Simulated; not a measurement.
# CH2BBr: results and run times by method

CH2BBr has 5 atoms, and is taken here as neutral and with spin multiplicity 1. A run at the CCSD(T)/def2-TZVPP level (138 basis functions) needed 18 s, on 2 threads of an Arm Neoverse V1.

Neighbour distances: C–Br 1.93 Å, B–C 1.37 Å, C–H 1.07 Å, B–H 1.17 Å. Single points, run with an electronic-structure code. Settings: def2-TZVPP (138 functions). Each run used 2 threads of an Arm Neoverse V1.
- PBE-D4: 1.2 s; energy −2637.77499 hartree
- r²SCAN-D4: 2.5 s; energy −2638.19547 hartree
- B3LYP-D4: 1.8 s; energy −2638.29573 hartree
- PBE0-D4: 1.7 s; energy −2637.87125 hartree, HOMO–LUMO gap 4.52 eV
- ωB97M-V: 6.0 s; energy −2638.07886 hartree
- CCSD(T) (11 frozen orbitals): 18 s; energy −2636.64524 hartree, correlation energy −0.57231 hartree

With matching settings and hardware, r²SCAN-D4 took about 2.1 times as long as PBE-D4, ωB97M-V about 5.0 times and CCSD(T) about 15 times.

The CCSD(T) run was launched with `dft run in.yaml --threads 2 --pin off --events-out ev --progress --plain --max-ram 4352MiB`.

Times are wall-clock times, each measured once on a shared host, where other jobs can slow it. The program was a development build of December 2026, and later builds may differ in speed. Unless noted, its times include a search for a lower state from other starts. The results hold for the settings shown, and need not be converged.
